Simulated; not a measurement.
# Timings for NaHF: CAM-B3LYP and CCSD(T)

NaHF has 3 atoms, and is taken here with a charge of −1 and with spin multiplicity 1. A run at the CCSD(T)/def2-TZVPD level (82 basis functions) took 19 s, on 1 thread of an Arm Neoverse V1.

No bond of normal length joins F, Na and H, which come within 3.02 Å. Single point with forces, run with an electronic-structure code. Settings: def2-TZVPD (82 functions). CCSD(T) took 19 s on 1 thread of an Arm Neoverse V1. Result: energy −262.34706 hartree, correlation energy −0.49556 hartree.

Another geometry was used too. No bond of normal length joins F, Na and H, which come within 3.18 Å. Single point with forces, run with an electronic-structure code. Settings: aug-cc-pVTZ (119 functions). CAM-B3LYP-D4 took 3.7 s on 1 thread of an Intel Xeon Platinum 8488C (Sapphire Rapids). Result: energy −262.71187 hartree.

The CCSD(T)/def2-TZVPD run was launched with `dft run input.yaml --threads 1 --pin off --max-ram 2560MiB --backend cpu --events-out ev --progress --plain --runs-dir out`.

Times are wall-clock times, each measured once on a shared host, where other jobs can slow it. The times of the program are those of a development build of December 2026. Unless noted, its times include a search for a lower state from other starts. The results hold for the settings shown, and need not be converged.
